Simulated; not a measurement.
# What PBE and HSE06 cost for CaSnF6

The system is a crystal of composition CaSnF6. A run at the HSE06 level (8 atoms, 4×4×4 k mesh) finished in 49 s, on 4 threads of an Intel Xeon 6975P-C (Granite Rapids).

Cell: 8 atoms, space group R-3, edges of 5.895 Å, angles of 57.2°, 16.92 Å³ per atom. Single points with forces and stress, computed with an electronic-structure code. Settings: no spin polarisation.
- PBE (plane waves to 420 eV with PAW; 6×6×6 mesh; also bands on a path): 2.5 s on 4 threads of an Intel Xeon 6975P-C (Granite Rapids); gap 5.86 eV, pressure 3.5 GPa, largest force 0.397 eV/Å
- r²SCAN (plane waves to 500 eV with PAW; 4×4×4 mesh): 6.5 s on 2 threads of an Arm Neoverse V1; gap 6.70 eV, pressure 0.0 GPa, largest force 0.002 eV/Å
- HSE06 (plane waves to 420 eV with PAW; 4×4×4 mesh; also bands on a path): 49 s on 4 threads of an Intel Xeon 6975P-C (Granite Rapids); gap 8.15 eV, pressure 0.4 GPa, largest force 0.123 eV/Å
- PBE0 (plane waves to 420 eV with PAW; 4×4×4 mesh; also bands on a path): 48 s on 4 threads of an Intel Xeon 6975P-C (Granite Rapids); gap 8.93 eV, pressure 0.3 GPa, largest force 0.121 eV/Å

No ratio to PBE is drawn for r²SCAN, HSE06 or PBE0, since the runs differ in hardware or settings.

Starting cell: 8 atoms, space group R-3, edges of 5.920 Å, angles of 58.6°, 17.77 Å³ per atom. Relaxations of cell and atoms, run with an electronic-structure code. Settings: a 6×6×6 k mesh; no spin polarisation.
- PBE (plane waves to 420 eV with PAW): 3.2 min on 1 thread of an Arm Neoverse V1; relaxed volume 18.97 Å³/atom, gap 5.46 eV
- r²SCAN (plane waves to 500 eV with PAW): 2.2 min on 1 thread of a virtual AMD Turin (Zen 5); relaxed volume 16.98 Å³/atom, gap 6.70 eV

No ratio is drawn from the two times, since the runs differ in hardware and settings.

The HSE06 run was launched with `dft run input.yaml --threads 4 --pin off --max-ram 5529MiB --backend cpu --events-out ev --progress --plain --runs-dir out`.

Each time is the wall time of a single run on a host shared with other jobs, which makes it rough. The program was a development build of December 2026, and later builds may differ in speed. Gaps are read on the k mesh, which can miss the band edges. Results belong to these settings; their convergence is not shown here.
